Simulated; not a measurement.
# Timings for C2H5F3Ti: PBE and PBE0

C2H5F3Ti has 11 atoms, and is taken here with a charge of +1 and with spin multiplicity 2. A run at the PBE0-D4/def2-TZVP level (230 basis functions) took 7.5 s, on 4 threads of an Arm Neoverse V2, building on an earlier run. Every run below took under ten seconds.

Neighbour distances: Ti–F 1.70 Å, Ti–C 2.29 Å, C–C 1.46 Å, C–H 1.10 to 1.12 Å. Single points, computed with an electronic-structure code. Settings: def2-TZVP (230 functions); unrestricted; no search from other starts; started from an earlier run. Each run used 4 threads of an Arm Neoverse V2.
- PBE-D4: 4.1 s; energy −1227.67555 hartree
- PBE0-D4: 7.5 s; energy −1227.67579 hartree

No cost ratio is given, because of a start from an earlier run.

The PBE0-D4 run was launched with `dft run in.yaml --threads 4 --pin off --events-out ev --progress --plain --max-ram 4787MiB`.

Each time is the wall time of a single run on a shared host, where other jobs can slow it. The program was a development build of December 2026, and later builds may differ in speed. The results hold for the settings shown, and need not be converged.
